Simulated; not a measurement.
# Timings for Ta4: PBE, RPA@PBE and more

Ta4 has 4 atoms, and is taken here as neutral and with spin multiplicity 5, which need not be its ground state. A run at the RPA@PBE/def2-TZVP level (160 basis functions) took 13 s, on 4 threads of an Arm Neoverse V1, building on an earlier run. Every run below took under five minutes.

Neighbour distances: Ta–Ta 2.47 to 2.75 Å. Single points, run with an electronic-structure code. Settings: def2-TZVP (160 functions); unrestricted; no search from other starts; core potential; started from an earlier run. Each one ran with 4 threads of an Arm Neoverse V1.

| Method | Energy (hartree) | Correlation energy (hartree) | Wall time | Notes |
| --- | --- | --- | --- | --- |
| PBE-D4 | −228.01379 | – | 6.5 s |  |
| B97M-V | −227.80996 | – | 33 s |  |
| r²SCAN-D4 | −227.94480 | – | 44 s |  |
| CAM-B3LYP-D4 | −227.52721 | – | 26 s |  |
| PBE0-D4 | −227.77389 | – | 27 s |  |
| ωB97M-V | −227.37947 | – | 2.3 min |  |
| PBE-QIDH | −227.33312 | – | 48 s | no frozen orbitals |
| RPA@PBE | −227.06995 | −2.02586 | 13 s | no frozen orbitals |

No ratio to PBE-D4 is drawn for the higher levels, because of a start from an earlier run. ⟨S²⟩ of the unrestricted determinant reaches 7.67, against 6.00 for a pure spin state.

The RPA@PBE run was launched with `dft run in.yaml --threads 4 --pin off --events-out ev --progress --plain --max-ram 3916MiB`.

Times are wall-clock times, each measured once on a host shared with other jobs, which makes it rough. The times of the program are those of a development build of December 2026. The results hold for the settings shown, and need not be converged.
